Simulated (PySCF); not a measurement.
C4H5F2NS2 at 3 levels of theory: results, times and hardware

C4H5F2NS2 (SMILES CSSCC(F)(F)C#N) has 14 atoms, and is taken here as neutral and with spin multiplicity 1. An NMR calculation at the PBE0/pcSseg-1 level (192 basis functions) finished in 23 s in PySCF, on 1 thread of an Arm Neoverse V2.

Neighbour distances include: S–S 2.02 Å, C–S 1.83 to 1.84 Å, C–F 1.36 to 1.37 Å, C–N 1.14 Å. NMR calculations, run with PySCF 2.14.0 (with in-house routines). Settings: density fitting. Each run used 1 thread of an Arm Neoverse V2.

Method    Basis                     Mean C shielding (ppm)  Mean H shielding (ppm)  HOMO–LUMO gap (eV)  Wall time  Notes
OLYP      def2-SVP (159 functions)  119.9                   29.54                   4.64                25 s       also field gradients and a triplet excitation
PBE0      pcSseg-1 (192 functions)  109.2                   29.20                   6.72                23 s       also field gradients
mPW1PW91  6-31G (99 functions)      126.3                   30.50                   6.62                9.4 s

No ratio to OLYP/def2-SVP is drawn for PBE0/pcSseg-1 or mPW1PW91/6-31G, since the runs differ in settings.

Times are wall-clock times, each measured once on a host shared with other jobs, which makes it rough. Results belong to these settings; their convergence is not shown here.
